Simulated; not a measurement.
# AlSiNH5 at 6 levels of theory: results, times and hardware

AlSiNH5 (SMILES [NH-][AlH][SiH3]) has 8 atoms, and is taken here with a charge of −1 and with spin multiplicity 1. A run at the CCSD(T)/def2-TZVPPD level (218 basis functions) finished in 65 s, on 2 threads of an Arm Neoverse V1.

Neighbour distances include: Al–Si 2.49 Å, Al–N 1.72 Å, Si–H 1.50 to 1.51 Å, Al–H 1.64 Å. Single points, computed with an electronic-structure code. Settings: def2-TZVPPD (218 functions). Each run used 2 threads of an Arm Neoverse V1.

| Method | Energy (hartree) | Correlation energy (hartree) | HOMO–LUMO gap (eV) | Wall time | Notes |
| --- | --- | --- | --- | --- | --- |
| PBE-D4 | −589.38730 | – | – | 2.8 s |  |
| r²SCAN-D4 | −589.65370 | – | – | 4.9 s |  |
| B3LYP-D4 | −589.80292 | – | – | 3.6 s |  |
| PBE0-D4 | −589.43573 | – | 4.57 | 3.5 s |  |
| ωB97M-V | −589.66423 | – | – | 14 s |  |
| CCSD(T) | −588.74821 | −0.51294 | – | 65 s | 11 frozen orbitals |

On like hardware and at like settings, r²SCAN-D4 took about 1.7 times as long as PBE-D4, ωB97M-V about 5.0 times and CCSD(T) about 23 times.

The CCSD(T) run was launched with `dft run in.yaml --threads 2 --pin off --events-out ev --progress --plain --max-ram 4352MiB`.

Times are wall-clock times, each measured once on a shared host, where other jobs can slow it. The times of the program are those of a development build of December 2026. Unless noted, its times include a search for a lower state from other starts. Results belong to these settings; their convergence is not shown here.
